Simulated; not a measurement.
Timings for GeIClF: BLYP, CCSD(T) and more

GeIClF (SMILES [F][Ge]([Cl])[I]) has 4 atoms, and is taken here as neutral and with spin multiplicity 2. A run at the CCSD(T)/def2-TZVPP level (171 basis functions) needed 3.8 min, on 4 threads of an AMD EPYC 7B13 (Zen 3).

Neighbour distances: Ge–I 2.52 Å, Ge–Cl 2.15 Å, Ge–F 1.74 Å. Single points, computed with an electronic-structure code. Settings: unrestricted; core potential. Hardware for each run: 4 threads of an AMD EPYC 7B13 (Zen 3).

Method     Basis                       Energy (hartree)  Correlation energy (hartree)  Dipole (D)  Wall time  Notes
BLYP-D4    def2-TZVPP (171 functions)  −2934.92188       –                             –           2.7 s
revPBE-D4  def2-TZVPP (171 functions)  −2934.68650       –                             –           2.7 s
B97M-V     def2-TZVPP (171 functions)  −2934.34944       –                             –           6.5 s
r²SCAN-D4  def2-TZVPP (171 functions)  −2934.95293       –                             1.57        4.6 s      also forces
BHLYP-D4   def2-TZVPP (171 functions)  −2934.81399       –                             –           3.9 s
HSE06-D4   def2-TZVPP (171 functions)  −2934.41025       –                             –           3.9 s
PBE0-D4    def2-TZVPP (171 functions)  −2934.42227       –                             –           3.5 s
B2PLYP     def2-TZVPP (171 functions)  −2934.19540       –                             –           5.5 s      19 frozen orbitals
MP2        def2-QZVPP (298 functions)  −2932.82075       −1.62986                      –           13 s       19 frozen orbitals
RPA@PBE    def2-TZVPP (171 functions)  −2932.68215       −1.62571                      –           6.5 s      19 frozen orbitals
CCSD(T)    def2-TZVPP (171 functions)  −2932.30099       −1.17117                      –           3.8 min    19 frozen orbitals

No ratio to BLYP-D4/def2-TZVPP is drawn for the higher levels, because of different settings or searches for a lower state.

The CCSD(T)/def2-TZVPP run was launched with:
    dft run in.yaml --threads 4 --pin off --events-out ev --progress --plain --max-ram 10444MiB

Each time is the wall time of a single run on a shared host, where other jobs can slow it. The program was a development build of December 2026, and later builds may differ in speed. Unless noted, its times include a search for a lower state from other starts. Results belong to these settings; their convergence is not shown here.
